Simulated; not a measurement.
# Pd3Tl at 2 levels of theory: results, times and hardware

The system is a crystal of composition Pd3Tl. A relaxation of cell and atoms at the r²SCAN level (4 atoms, 6×6×4 k mesh) needed 52 s, on 1 thread of an Arm Neoverse V2.

Starting cell: 4 atoms, space group P6/mmm, edges of 4.207, 4.207 and 4.440 Å, angles of 90°, 90° and 120°, 17.01 Å³ per atom. Relaxations of cell and atoms, run with an electronic-structure code. Settings: a 6×6×4 k mesh; no spin polarisation. Each run used 1 thread of an Arm Neoverse V2.
- PBE (plane waves to 420 eV with PAW): 28 s; relaxed volume 25.45 Å³/atom, no gap
- r²SCAN (plane waves to 500 eV with PAW): 52 s; relaxed volume 24.51 Å³/atom, no gap

No cost ratio is given, since the runs differ in settings.

The r²SCAN run was launched with `dft run input.yaml --threads 1 --pin off --max-ram 3072MiB --backend cpu --events-out ev --progress --plain --runs-dir out`.

Times are wall-clock times, each measured once on a shared host, where other jobs can slow it. The program was a development build of December 2026, and later builds may differ in speed. The results hold for the settings shown, and need not be converged.
